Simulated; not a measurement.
# SnH2O2Cl at 2 levels of theory: results, times and hardware

SnH2O2Cl (SMILES O[O][Sn-2][Cl].[H+]) has 6 atoms, and is taken here with a charge of −1 and with spin multiplicity 1. A run at the r²SCAN-D4/def2-SVPD level (121 basis functions) needed 2.3 s, on 2 threads of an Arm Neoverse V1. Every run below took under ten seconds.

Neighbour distances: Sn–Cl 2.46 Å, Sn–O 2.24 Å, O–O 1.43 Å, O–H 0.96 Å. No bond of normal length joins SnHO2Cl and H, which come within 2.16 Å. Single points, computed with an electronic-structure code. Each one ran with 2 threads of an Arm Neoverse V1.
- r²SCAN-D4 (def2-SVPD, 121 functions; no search from other starts; core potential): 2.3 s; energy −825.90290 hartree
- HF (STO-3G, 48 functions): 0.36 s; energy −6566.57920 hartree

No ratio is drawn from the two times, since the runs differ in settings.

The r²SCAN-D4/def2-SVPD run was launched with `dft run input.yaml --threads 2 --pin off --max-ram 4350MiB --events-out events.jsonl --progress --plain --runs-dir runs`.

Each time is the wall time of a single run on a host shared with other jobs, which makes it rough. The program was a development build of December 2026, and later builds may differ in speed. Unless noted, its times include a search for a lower state from other starts. The results hold for the settings shown, and need not be converged.
